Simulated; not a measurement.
# C2H5Si: results and run times by method

C2H5Si has 8 atoms, and is taken here with a charge of +1 and with spin multiplicity 1. A run at the CCSD(T)/def2-TZVPP level (174 basis functions) needed 23 s, on 2 threads of an Arm Neoverse V1. Every run below took under a minute.

Neighbour distances: Si–C 1.80 Å, C–C 1.35 Å, C–H 1.08 to 1.11 Å, H–H 0.76 Å. No bond of normal length joins C2H3Si and H2, which come within 2.24 Å. Single points, computed with an electronic-structure code. Settings: def2-TZVPP (174 functions). Each one ran with 2 threads of an Arm Neoverse V1.
- PBE-D4: 1.8 s; energy −368.10274 hartree
- r²SCAN-D4: 3.6 s; energy −368.27415 hartree
- B3LYP-D4: 2.3 s; energy −368.39460 hartree
- PBE0-D4: 2.4 s; energy −368.13598 hartree, HOMO–LUMO gap 5.35 eV
- ωB97M-V: 7.5 s; energy −368.29681 hartree
- CCSD(T) (7 frozen orbitals): 23 s; energy −367.73386 hartree, correlation energy −0.48354 hartree

At the same numerical settings on the same kind of machine, r²SCAN-D4 took about 2.1 times as long as PBE-D4, ωB97M-V about 4.3 times and CCSD(T) about 13 times.

The CCSD(T) run was launched with `dft run in.yaml --threads 2 --pin off --events-out ev --progress --plain --max-ram 4352MiB`.

Each time is the wall time of a single run on a host shared with other jobs, which makes it rough. The program was a development build of December 2026, and later builds may differ in speed. Unless noted, its times include a search for a lower state from other starts. Results belong to these settings; their convergence is not shown here.
